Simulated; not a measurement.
# The cost of calculations on WNH2

WNH2 has 4 atoms, and is taken here as neutral and with spin multiplicity 2. A run at the CCSDT(Q)/def2-SVP level (56 basis functions) took 23 s, on one NVIDIA H100 GPU and 2 threads of an AMD EPYC 7R13 (Zen 3).

Neighbour distances: W–N 1.87 Å, N–H 1.01 Å. Single points, computed with an electronic-structure code. Settings: def2-SVP (56 functions); core potential.

| Method | Energy (hartree) | Correlation energy (hartree) | Dipole (D) | Wall time | Hardware | Notes |
| --- | --- | --- | --- | --- | --- | --- |
| PBE | −122.83282 | – | – | 24 s | 1 thread, AMD EPYC 7R13 (Zen 3) | unrestricted |
| B97M-V | −122.83836 | – | – | 55 s | 1 thread, AMD EPYC 7R13 (Zen 3) | unrestricted |
| r²SCAN | −122.86700 | – | 1.37 | 42 s | 1 thread, AMD EPYC 7R13 (Zen 3) | unrestricted; also forces |
| HF | −121.86031 | – | – | 7.5 s | 1 thread, AMD EPYC 7R13 (Zen 3) | unrestricted |
| B3LYP | −122.89082 | – | – | 13 s | 1 thread, AMD EPYC 7R13 (Zen 3) | unrestricted |
| PBE0 | −122.78466 | – | 1.23 | 14 s | 1 thread, AMD EPYC 7R13 (Zen 3) | unrestricted; also forces |
| ωB97M-V | −122.73836 | – | 1.16 | 2.3 min | 1 thread, AMD EPYC 7R13 (Zen 3) | unrestricted; also forces |
| B2PLYP | −122.59572 | – | – | 15 s | 1 thread, AMD EPYC 7R13 (Zen 3) | 5 frozen orbitals; unrestricted |
| RPA@PBE | −122.31248 | −0.48967 | – | 32 s | 1 thread, AMD EPYC 7R13 (Zen 3) | 5 frozen orbitals; unrestricted |
| CCSD(T) | −122.15418 | −0.32901 | – | 81 s | 1 thread, AMD EPYC 7R13 (Zen 3) | 5 frozen orbitals; restricted open-shell; also forces |
| CCSDT(Q) | −122.15701 | −0.33185 | – | 23 s | 1 × NVIDIA H100 + 2 threads, AMD EPYC 7R13 (Zen 3) | 5 frozen orbitals; restricted open-shell |

No ratio to PBE is drawn for the higher levels, because of different hardware or settings or searches for a lower state. ⟨S²⟩ of the unrestricted determinant reaches 2.23, against 0.75 for a pure spin state. CCSDT(Q) lies 2.83 millihartree below CCSD(T).

The CCSDT(Q) run was launched with `dft run in.yaml --threads 2 --pin off --events-out ev --progress --plain --max-ram 15360MiB --backend cuda --devices 0, --max-vram 18GiB`.

Times are wall-clock times, each measured once on a shared host, where other jobs can slow it. Other jobs may have used the GPU too. The times of the program are those of a development build of December 2026. Unless noted, its times include a search for a lower state from other starts. Results belong to these settings; their convergence is not shown here.
